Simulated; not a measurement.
# B2H4Br2: results and run times by method

B2H4Br2 (SMILES BBr.BBr) has 8 atoms, and is taken here as neutral and with spin multiplicity 1. A run at the r²SCAN-D4/def2-SVP level (112 basis functions) took 2.2 s, on 2 threads of an Arm Neoverse V1.

Neighbour distances: B–Br 1.84 Å, B–H 1.17 Å. No bond of normal length joins BH2Br and BH2Br, which come within 3.10 Å. Single points, computed with an electronic-structure code. Hardware for each run: 2 threads of an Arm Neoverse V1.

| Method | Basis | Energy (hartree) | HOMO–LUMO gap (eV) | Wall time | Notes |
| --- | --- | --- | --- | --- | --- |
| r²SCAN-D4 | def2-SVP (112 functions) | −5199.70590 | 4.53 | 2.2 s | no search from other starts |
| HF | STO-3G (50 functions) | −5140.43181 | – | 0.26 s |  |

No ratio is drawn from the two times, since the runs differ in settings.

The r²SCAN-D4/def2-SVP run was launched with `dft run input.yaml --threads 2 --pin off --max-ram 5220MiB --events-out events.jsonl --progress --plain --runs-dir runs`.

Each time is the wall time of a single run on a host shared with other jobs, which makes it rough. The times of the program are those of a development build of December 2026. Unless noted, its times include a search for a lower state from other starts. The results hold for the settings shown, and need not be converged.
